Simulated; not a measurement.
# C2H8AlClSe: results and run times by method

C2H8AlClSe (SMILES [CH3][Al-]([CH3])([Cl])[SeH2+]) has 13 atoms, and is taken here as neutral and with spin multiplicity 3, which need not be its ground state. A run at the HSE06/6-31G level (87 basis functions) needed 17 s, on 4 threads of an Arm Neoverse V2. Every run below took under a minute.

Neighbour distances include: Al–Se 2.71 Å, Al–Cl 2.15 Å, Al–C 1.95 Å, Se–H 1.47 Å. Single points, computed with an electronic-structure code. Settings: density fitting. Hardware for each run: 4 threads of an Arm Neoverse V2.
- HSE06 (6-31G, 87 functions; restricted open-shell): 17 s; energy −3183.95821 hartree
- r²SCAN0 (def2-mTZVP, 142 functions; unrestricted; also forces): 21 s; energy −3184.98860 hartree, dipole 2.09 D

No ratio is drawn from the two times, since the runs differ in settings.

The HSE06/6-31G run was launched with `dft run in.yaml --threads 4 --pin off --events-out ev --progress --plain --max-ram 11315MiB`.

Times are wall-clock times, each measured once on a shared host, where other jobs can slow it. The times of the program are those of a development build of December 2026. Unless noted, its times include a search for a lower state from other starts. Results belong to these settings; their convergence is not shown here.
